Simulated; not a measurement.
# Si15C17 at 4 levels of theory: results, times and hardware

The system is a supercell of composition Si15C17 with a charge of −1 per cell. A run at the HSE06 level (32 atoms, 1×1×1 shifted k mesh) took 21 s, on one NVIDIA H100 GPU and 2 threads of an AMD EPYC 7R13 (Zen 3), building on an earlier run.

Cell: 32 atoms, edges of 6.188, 6.188 and 10.129 Å, angles of 90°, 90° and 120°, 10.50 Å³ per atom. Single points with forces, computed with an electronic-structure code. Settings: a 1×1×1 shifted k mesh; spin-polarised; total moment held. Each one ran with one NVIDIA H100 GPU and 2 threads of an AMD EPYC 7R13 (Zen 3).

| Method | Basis | Gap (eV) | Largest force (eV/Å) | Net moment (μB) | Wall time | Notes |
| --- | --- | --- | --- | --- | --- | --- |
| LDA | PAW (an earlier set), 420 eV | 0.12 | 0.116 | 1.00 | 2.0 s |  |
| PBE | PAW (an earlier set), 550 eV | 0.23 | 0.012 | 1.00 | 2.7 s |  |
| r²SCAN | PAW (an earlier set), 500 eV | 0.31 | 0.334 | 1.00 | 4.0 s |  |
| HSE06 | PAW (an earlier set), 420 eV | – | 0.106 | – | 21 s | started from an earlier run; also populations, field gradients and analysis of states |

No ratio to PBE is drawn for r²SCAN or HSE06, since the runs differ in settings. At one k point in this cell, the results of HSE06 may be off.

Each time is the wall time of a single run on a shared host, where other jobs can slow it. Other jobs may have used the GPU too. The program was a development build of December 2026, and later builds may differ in speed. With spin, its times can include a search for a lower state. Gaps lie between the cell's highest filled and lowest empty level on the k mesh. The 1×1×1 mesh is coarse, and a denser one would cost more. The results hold for the settings shown, and need not be converged.
